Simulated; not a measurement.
# What PBE0 and CCSD(T) cost for GeHSeCl3

GeHSeCl3 (SMILES [Cl][Ge]([Cl])([Cl])[SeH]) has 6 atoms, and is taken here as neutral and with spin multiplicity 3, which need not be its ground state. A run at the CCSD(T)/def2-SVP level (123 basis functions) finished in 44 s, on 2 threads of an Intel Xeon 6975P-C (Granite Rapids). Every run below took under a minute.

Neighbour distances: Ge–Se 2.87 Å, Ge–Cl 2.19 to 2.25 Å, Se–H 1.47 Å. Single points, run with an electronic-structure code. Settings: unrestricted. Each one ran with 2 threads of an Intel Xeon 6975P-C (Granite Rapids).

| Method | Basis | Energy (hartree) | Correlation energy (hartree) | Wall time | Notes |
| --- | --- | --- | --- | --- | --- |
| MP2 | def2-TZVPP (236 functions) | −5855.46515 | −1.05485 | 19 s | 33 frozen orbitals |
| CCSD(T) | def2-SVP (123 functions) | −5854.26051 | −0.88888 | 44 s | 33 frozen orbitals |

No ratio is drawn from the two times, since the runs differ in settings.

Another geometry was used too. Neighbour distances: Ge–Se 2.32 Å, Ge–Cl 2.14 Å, Se–H 1.47 Å. Single point, run with an electronic-structure code. Settings: def2-TZVPD (258 functions); unrestricted. PBE0 took 29 s on 2 threads of an Intel Xeon 6975P-C (Granite Rapids). Result: energy −5858.82255 hartree.

The CCSD(T)/def2-SVP run was launched with `dft run input.yaml --threads 2 --pin off --max-ram 5220MiB --events-out events.jsonl --progress --plain --runs-dir runs`.

Times are wall-clock times, each measured once on a host shared with other jobs, which makes it rough. The times of the program are those of a development build of December 2026. Unless noted, its times include a search for a lower state from other starts. Results belong to these settings; their convergence is not shown here.
